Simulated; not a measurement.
# The cost of calculations on C2H8B2Cl2

C2H8B2Cl2 (SMILES C[BH-]1C[Cl+][BH2-][Cl+]1) has 14 atoms, and is taken here as neutral and with spin multiplicity 1. A run at the r²SCAN-D4/def2-SVP level (132 basis functions) took 3.6 s, on 2 threads of an Arm Neoverse V1. Every run below took under ten seconds.

Neighbour distances include: C–Cl 1.79 Å, B–Cl 1.84 to 1.93 Å, B–C 1.61 to 1.64 Å, C–H 1.09 Å. Single points, run with an electronic-structure code. Each one ran with 2 threads of an Arm Neoverse V1.

| Method | Basis | Energy (hartree) | HOMO–LUMO gap (eV) | Wall time | Notes |
| --- | --- | --- | --- | --- | --- |
| r²SCAN-D4 | def2-SVP (132 functions) | −1050.60675 | 6.01 | 3.6 s | no search from other starts |
| HF | STO-3G (46 functions) | −1037.40273 | – | 0.28 s |  |

No ratio is drawn from the two times, since the runs differ in settings.

The r²SCAN-D4/def2-SVP run was launched with `dft run input.yaml --threads 2 --pin off --max-ram 6090MiB --events-out events.jsonl --progress --plain --runs-dir runs`.

Times are wall-clock times, each measured once on a shared host, where other jobs can slow it. The times of the program are those of a development build of December 2026. Unless noted, its times include a search for a lower state from other starts. Results belong to these settings; their convergence is not shown here.
